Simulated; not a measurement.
# GaAl47O71 at 2 levels of theory: results, times and hardware

The system is a supercell of composition GaAl47O71 with a charge of +1 per cell. A run at the r²SCAN level (119 atoms, 1×1×1 shifted k mesh) finished in 7.2 s, on one NVIDIA GB200 GPU and 8 threads of an Arm Neoverse V2.

Cell: 119 atoms, edges of 9.548, 9.548 and 13.014 Å, angles of 90°, 90° and 120°, 8.63 Å³ per atom. Single point with forces, populations and analysis of states, computed with an electronic-structure code. Settings: plane waves to 500 eV with PAW; a 1×1×1 shifted k mesh; spin-polarised; symmetry off. r²SCAN took 7.2 s on one NVIDIA GB200 GPU and 8 threads of an Arm Neoverse V2. Result: gap 2.00 eV, largest force 0.144 eV/Å, net moment 1.00 μB.

Starting cell: 119 atoms, edges of 9.548, 9.548 and 13.014 Å, angles of 90°, 90° and 120°, 8.63 Å³ per atom. Its atoms' positions may differ from those above. Relaxation of the atoms, computed with an electronic-structure code. Further output: populations. Settings: plane waves to 420 eV with PAW; a 1×1×1 shifted k mesh; spin-polarised; symmetry off. PBEsol took 6.5 s on one NVIDIA GB200 GPU and 8 threads of an Arm Neoverse V2. Result: gap 1.39 eV, net moment 1.00 μB.

The r²SCAN run was launched with `dft run in.yaml --threads 8 --pin off --max-ram 118750MiB --runs-dir r --events-out ev --progress --plain --backend cuda --devices 0, --max-vram 170GiB`.

Each time is the wall time of a single run on a host shared with other jobs, which makes it rough. Other jobs may have used the GPU too. The times of the program are those of a development build of December 2026. With spin, its times can include a search for a lower state. Gaps lie between the cell's highest filled and lowest empty level on the k mesh. The 1×1×1 mesh is coarse, and a denser one would cost more. The results hold for the settings shown, and need not be converged.
